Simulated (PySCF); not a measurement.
# How long does B3LYP take for C2H3NTl?

C2H3NTl has 7 atoms, and is taken here with a charge of +3 and with spin multiplicity 1. A run at the B3LYP level (83 basis functions) needed 4.0 s in PySCF, on 2 threads of an Arm Neoverse V2, building on an earlier run. Every run below took under a minute.

Neighbour distances: Tl–N 2.18 Å, C–N 1.18 Å, C–C 1.41 Å, C–H 1.14 Å. Single points with forces, computed with PySCF 2.14.0. Settings: Tl def2-SVP with ECP60, N def2-SVP, C def2-SVP, H def2-SVP (83 functions); density fitting; started from an earlier run. Each one ran with 2 threads of an Arm Neoverse V2.
- BLYP: 42 s; energy −303.51717 hartree
- B3LYP: 4.0 s; energy −303.61487 hartree, HOMO–LUMO gap 0.73 eV

No cost ratio is given, because of a start from an earlier run.

The B3LYP run was launched with `OMP_NUM_THREADS=2 python run.py`.

Times are wall-clock times, each measured once on a host shared with other jobs, which makes it rough. The results hold for the settings shown, and need not be converged.
